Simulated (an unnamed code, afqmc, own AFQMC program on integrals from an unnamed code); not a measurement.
# How long does CCSDT(Q) take for TiO?

TiO has 2 atoms, and is taken here as neutral and with spin multiplicity 3, which need not be its ground state. A run at the CCSDT(Q)/def2-TZVPP level (95 basis functions) needed 55 s in the unnamed code, on one NVIDIA H100 GPU and 2 threads of an AMD EPYC 7R13 (Zen 3).

Neighbour distances: Ti–O 1.60 Å. The geometry need not be a minimum. Single points, computed with the unnamed code. Settings: def2-TZVPP (95 functions).

| Method | Energy (hartree) | Correlation energy (hartree) | Dipole (D) | Wall time | Hardware | Notes |
| --- | --- | --- | --- | --- | --- | --- |
| LDA | −922.14039 | – | – | 13 s | 1 × NVIDIA H100 + 2 threads, AMD EPYC 7R13 (Zen 3) | unrestricted |
| PBE | −924.41678 | – | – | 16 s | 1 × NVIDIA H100 + 2 threads, AMD EPYC 7R13 (Zen 3) | unrestricted |
| r²SCAN | −924.64294 | – | 3.36 | 10 s | 1 × NVIDIA H100 + 2 threads, AMD EPYC 7R13 (Zen 3) | unrestricted; also forces |
| HF | −923.30713 | – | – | 6.5 s | 1 thread, AMD EPYC 7R13 (Zen 3) | unrestricted |
| B3LYP | −924.72045 | – | – | 6.0 s | 1 × NVIDIA H100 + 2 threads, AMD EPYC 7R13 (Zen 3) | unrestricted |
| PBE0 | −924.42050 | – | 3.48 | 5.5 s | 1 × NVIDIA H100 + 2 threads, AMD EPYC 7R13 (Zen 3) | unrestricted; also forces |
| ωB97M-V | −924.61749 | – | 3.46 | 6.0 s | 1 × NVIDIA H100 + 2 threads, AMD EPYC 7R13 (Zen 3) | unrestricted; also forces |
| B2PLYP | −924.41578 | – | – | 5.0 s | 1 × NVIDIA H100 + 2 threads, AMD EPYC 7R13 (Zen 3) | 10 frozen orbitals; unrestricted |
| RPA@PBE | −923.80824 | −0.56125 | – | 22 s | 1 × NVIDIA H100 + 2 threads, AMD EPYC 7R13 (Zen 3) | 10 frozen orbitals; unrestricted |
| SC-NEVPT2(4,4) | −923.64260 | – | – | 7.0 s | 1 × NVIDIA H100 + 2 threads, AMD EPYC 7R13 (Zen 3) | frozen core; restricted open-shell |
| CCSD(T) | −923.66367 | −0.35653 | – | 30 s | 1 × NVIDIA H100 + 2 threads, AMD EPYC 7R13 (Zen 3) | 10 frozen orbitals; unrestricted |
| CCSDT(Q) | −923.66621 | −0.35907 | – | 55 s | 1 × NVIDIA H100 + 2 threads, AMD EPYC 7R13 (Zen 3) | 10 frozen orbitals; unrestricted |

No ratio to PBE is drawn for the higher levels, because of different settings or searches for a lower state. CCSDT(Q) lies 2.54 millihartree below CCSD(T). The T1 diagnostic reaches 0.050, so coupled cluster is less dependable here than usual.

Another geometry was used too. Neighbour distances: Ti–O 1.59 Å. Single point, computed with afqmc (an in-house AFQMC program). Settings: def2-TZVP (76 functions); unrestricted; 10 correlated electrons; integrals made beforehand. AFQMC/CISD (phaseless, with the CISD trial state; statistical error 0.19 millihartree) result: energy −923.65166 hartree.

Neighbour distances at the start: Ti–O 1.60 Å. Geometry optimisations, computed with the unnamed code. Settings: def2-TZVPP (95 functions); unrestricted. Hardware for each run: 2 threads of an Intel Xeon at 2.5 GHz (Skylake/Cascade Lake).

| Method | Energy (hartree) | Dipole (D) | Wall time | Notes |
| --- | --- | --- | --- | --- |
| PBE-D4 | −924.41844 | 3.27 | 60 s |  |
| r²SCAN-D4 | −924.64331 | 3.43 | 54 s |  |
| B3LYP-D4 | −924.72298 | 3.64 | 26 s |  |
| B2PLYP | −924.50031 | – | 74 s | 6 frozen orbitals |

No ratio to PBE-D4 is drawn for r²SCAN-D4, B3LYP-D4 or B2PLYP, because of possibly different numbers of steps.

The CCSDT(Q)/def2-TZVPP run was launched with `dft run in.yaml --threads 2 --pin off --events-out ev --progress --plain --max-ram 24576MiB --backend cuda --devices 0, --max-vram 18GiB`.

Times are wall-clock times, each measured once on a shared host, where other jobs can slow it. Other jobs may have used the GPU too. The times of the unnamed code are those of a development build of December 2026. Unless noted, its times include a search for a lower state from other starts. Results belong to these settings; their convergence is not shown here.
